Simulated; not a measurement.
# Timings for CH4BrClOSi: PBEsol, B2GP-PLYP and more

CH4BrClOSi has 9 atoms, and is taken here with a charge of −1 and with spin multiplicity 2. A run at the B2GP-PLYP/def2-TZVPP level (250 basis functions) needed 89 s, on 4 threads of an Arm Neoverse N1.

Neighbour distances include: Si–Br 2.22 Å, Si–Cl 2.05 Å, Si–O 1.63 Å, Si–C 1.84 Å. Single points with forces, run with an electronic-structure code. Settings: unrestricted. Each run used 4 threads of an Arm Neoverse N1.

| Method | Basis | Energy (hartree) | Wall time | Notes |
| --- | --- | --- | --- | --- |
| PBEsol-D3(BJ)-ATM | aug-cc-pVDZ (172 functions) | −3435.55260 | 49 s |  |
| B2GP-PLYP | def2-TZVPP (250 functions) | −3438.80264 | 89 s | 21 frozen orbitals |

No cost ratio is given, since the runs differ in settings.

Another geometry was used too. Neighbour distances include: Si–Br 1.83 Å, Si–Cl 2.19 Å, Si–O 1.29 Å, Si–C 2.21 Å. The geometry need not be a minimum. Single point with forces, computed with an electronic-structure code. Settings: def2-SVP (116 functions); restricted open-shell. r²SCAN50 took 9.0 s on 4 threads of an Arm Neoverse N1. Result: energy −3438.57689 hartree.

The B2GP-PLYP/def2-TZVPP run was launched with `dft run in.yaml --threads 4 --pin off --events-out ev --progress --plain --max-ram 10444MiB`.

Times are wall-clock times, each measured once on a host shared with other jobs, which makes it rough. The program was a development build of December 2026, and later builds may differ in speed. Unless noted, its times include a search for a lower state from other starts. Results belong to these settings; their convergence is not shown here.
